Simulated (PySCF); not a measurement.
# What BLYP and ωB97X cost for DyH4S4

DyH4S4 has 9 atoms, and is taken here as neutral and with spin multiplicity 1. A run at the ωB97X level (122 basis functions) finished in 14 s in PySCF, on 2 threads of an Arm Neoverse V2, building on an earlier run.

Neighbour distances: Dy–S 2.48 Å, S–H 1.36 Å. Single points with forces, computed with PySCF 2.14.0. Settings: Dy lcecp-2-SVP with ECP54, S def2-SVP, H def2-SVP (122 functions); density fitting; 8 f electrons in the core, outside the multiplicity; started from an earlier run. Each one ran with 2 threads of an Arm Neoverse V2.
- BLYP: 9.7 s; energy −1638.84495 hartree, HOMO–LUMO gap 3.47 eV
- ωB97X: 14 s; energy −1638.87178 hartree, HOMO–LUMO gap 9.70 eV

No cost ratio is given, because of a start from an earlier run.

The ωB97X run was launched with `OMP_NUM_THREADS=2 python run.py`.

Each time is the wall time of a single run on a host shared with other jobs, which makes it rough. The results hold for the settings shown, and need not be converged.
